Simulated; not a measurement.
# GaSi23O47: results and run times by method

The system is a supercell of composition GaSi23O47 with a charge of −1 per cell. A run at the HSE06 level (71 atoms, 1×1×1 shifted k mesh) took 11 s, on one NVIDIA GB200 GPU and 8 threads of an Arm Neoverse V2. Every run below took under a minute.

Cell: 71 atoms, edges of 9.902, 9.902 and 10.886 Å, angles of 90°, 90° and 120°, 13.02 Å³ per atom. Single points with forces, populations and analysis of states, computed with an electronic-structure code. Settings: a 1×1×1 shifted k mesh; no spin polarisation; symmetry off.
- LDA (plane waves to 420 eV with PAW): 5.6 s on one NVIDIA H100 GPU and 4 threads of an AMD EPYC 7R13 (Zen 3); gap 5.09 eV, largest force 0.285 eV/Å
- PBE (plane waves to 420 eV with PAW): 5.9 s on one NVIDIA H100 GPU and 4 threads of an AMD EPYC 7R13 (Zen 3); gap 5.32 eV, largest force 0.265 eV/Å
- r²SCAN (plane waves to 500 eV with PAW): 4.8 s on one NVIDIA H100 GPU and 4 threads of an AMD EPYC 7R13 (Zen 3); gap 5.84 eV, largest force 0.317 eV/Å
- HSE06 (plane waves to 420 eV with PAW): 11 s on one NVIDIA GB200 GPU and 8 threads of an Arm Neoverse V2; gap 6.75 eV, largest force 0.468 eV/Å
- PBE0 (plane waves to 420 eV with PAW): 16 s on one NVIDIA H100 GPU and 4 threads of an AMD EPYC 7R13 (Zen 3); gap 7.52 eV, largest force 0.478 eV/Å

No ratio to PBE is drawn for r²SCAN, HSE06 or PBE0, because of different hardware or settings or a GPU on a shared host. From PBE to HSE06 the gap goes from 5.32 to 6.75 eV.

The HSE06 run was launched with `dft run in.yaml --threads 8 --pin off --max-ram 118750MiB --runs-dir r --events-out ev --progress --plain --backend cuda --devices 0, --max-vram 170GiB`.

Each time is the wall time of a single run on a host shared with other jobs, which makes it rough. Other jobs may have used the GPU too. The program was a development build of December 2026, and later builds may differ in speed. Gaps lie between the cell's highest filled and lowest empty level on the k mesh. The 1×1×1 mesh is coarse, and a denser one would cost more. Results belong to these settings; their convergence is not shown here.
